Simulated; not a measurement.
# How long does CCSD(T) take for GaBSnNH3?

GaBSnNH3 has 7 atoms, and is taken here as neutral and with spin multiplicity 1. A run at the CCSD(T)/def2-SVP level (101 basis functions) needed 12 s, on 1 thread of an Intel Xeon 6975P-C (Granite Rapids). Every run below took under a minute.

Neighbour distances include: Ga–Sn 3.21 Å, Sn–N 2.06 Å, Ga–N 1.95 Å, B–N 1.41 Å. Single points, run with an electronic-structure code. Settings: core potential. Each one ran with 1 thread of an Intel Xeon 6975P-C (Granite Rapids).

| Method | Basis | Energy (hartree) | Correlation energy (hartree) | HOMO–LUMO gap (eV) | Dipole (D) | Wall time | Notes |
| --- | --- | --- | --- | --- | --- | --- | --- |
| PBE0 | def2-TZVPD (211 functions) | −2220.27680 | – | 3.43 | 2.09 | 9.6 s | also forces |
| MP2 | def2-TZVPP (202 functions) | −2218.37853 | −0.82893 | – | – | 7.5 s | 15 frozen orbitals |
| CCSD(T) | def2-SVP (101 functions) | −2217.79202 | −0.59275 | – | – | 12 s | 15 frozen orbitals |

No ratio to PBE0/def2-TZVPD is drawn for MP2/def2-TZVPP or CCSD(T)/def2-SVP, since the runs differ in settings.

The CCSD(T)/def2-SVP run was launched with `dft run input.yaml --threads 1 --pin off --max-ram 2610MiB --events-out events.jsonl --progress --plain --runs-dir runs`.

Times are wall-clock times, each measured once on a host shared with other jobs, which makes it rough. The times of the program are those of a development build of December 2026. Unless noted, its times include a search for a lower state from other starts. Results belong to these settings; their convergence is not shown here.
